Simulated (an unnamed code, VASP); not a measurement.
# CsAuCl4: PBEsol and r²SCAN

The system is a crystal of composition CsAuCl4. A relaxation of cell and atoms at the r²SCAN+rVV10 level (6 atoms, 6×6×4 k mesh) needed 24 min in VASP, with 1 MPI rank on an AMD EPYC (Zen 5).

Starting cell: 6 atoms, space group P4/mmm, edges of 4.503, 4.503 and 8.175 Å, angles of 90°, 27.63 Å³ per atom. Relaxation of cell and atoms, run with VASP 6.6.1. Settings: plane waves to 550 eV with PAW (Au, Cl, Cs_sv); a 6×6×4 k mesh; no spin polarisation. r²SCAN+rVV10 took 24 min with 1 MPI rank on an AMD EPYC (Zen 5). Result: relaxed volume 28.25 Å³/atom, no gap.

The time of r²SCAN+rVV10 includes a first relaxation with PBE, which took 6.0 min.

Starting cell: 6 atoms, space group P4/mmm, edges of 5.138, 5.138 and 7.394 Å, angles of 90°, 32.53 Å³ per atom. Relaxation of cell and atoms, computed with the unnamed code. Settings: plane waves to 420 eV with PAW; a 4×4×4 k mesh; no spin polarisation; PBEsol. Result: relaxed volume 27.63 Å³/atom, no gap.

Each step of the r²SCAN+rVV10 run was launched with `mpirun -np 1 vasp_std > vasp.out`.

Times are wall-clock times, each measured once on a shared host, where other jobs can slow it. The unnamed code was a development build of December 2026. Results belong to these settings; their convergence is not shown here.
